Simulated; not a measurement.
GaGeSiHO at 2 levels of theory: results, times and hardware

GaGeSiHO has 5 atoms, and is taken here with a charge of +1 and with spin multiplicity 2. A run at the r²SCAN-D4/def2-SVP level (101 basis functions) needed 5.1 s, on 2 threads of an Arm Neoverse V2. Every run below took under a minute.

Neighbour distances: Ga–Si 2.65 Å, Ge–O 1.75 Å, Si–O 1.76 Å, Si–H 1.50 Å. Single points, computed with an electronic-structure code. Settings: unrestricted. Hardware for each run: 2 threads of an Arm Neoverse V2.

Method     Basis                     Energy (hartree)  Wall time  Notes
r²SCAN-D4  def2-SVP (101 functions)  −4366.17885       5.1 s      no search from other starts
HF         STO-3G (51 functions)     −4312.54956       20 s

No cost ratio is given, since the runs differ in settings. ⟨S²⟩ of the unrestricted determinant reaches 1.78, against 0.75 for a pure spin state.

The r²SCAN-D4/def2-SVP run was launched with:
    dft run input.yaml --threads 2 --pin off --max-ram 4350MiB --events-out events.jsonl --progress --plain --runs-dir runs

Times are wall-clock times, each measured once on a shared host, where other jobs can slow it. The program was a development build of December 2026, and later builds may differ in speed. Unless noted, its times include a search for a lower state from other starts. The results hold for the settings shown, and need not be converged.
